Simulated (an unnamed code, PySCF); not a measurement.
# How long does PBE0 take for C4H11NSi?

C4H11NSi (SMILES CN[SiH2]C1CC1) has 17 atoms, and is taken here as neutral and with spin multiplicity 1. An NMR calculation at the PBE0/pcSseg-1 level (164 basis functions) needed 33 s in PySCF, on 1 thread of an Intel Xeon at 2.6 GHz.

Neighbour distances include: Si–N 1.72 Å, Si–C 1.88 Å, C–N 1.44 Å, C–C 1.49 to 1.50 Å. NMR calculations, computed with PySCF 2.14.0 (with in-house routines). Settings: pcSseg-1 (164 functions); density fitting. Each one ran with 1 thread of an Intel Xeon at 2.6 GHz.
- HCTH407: 32 s; mean C shielding 174.3 ppm, mean H shielding 29.95 ppm, HOMO–LUMO gap 5.29 eV
- PBE0 (also field gradients and fields on a grid): 33 s; mean C shielding 178.7 ppm, mean H shielding 30.03 ppm, HOMO–LUMO gap 7.46 eV

No cost ratio is given, since the runs differ in settings.

Neighbour distances include: Si–N 1.72 Å, Si–C 1.88 Å, C–N 1.44 Å, C–C 1.49 to 1.50 Å. Single point, computed with the unnamed code. Settings: def2-SVP (143 functions); no search from other starts. r²SCAN-D4 result: energy −502.86582 hartree.

The r²SCAN-D4/def2-SVP run was launched with `dft run input.yaml --threads 4 --pin off --max-ram 7830MiB --events-out events.jsonl --progress --plain --runs-dir runs`.

Times are wall-clock times, each measured once on a host shared with other jobs, which makes it rough. Results belong to these settings; their convergence is not shown here.
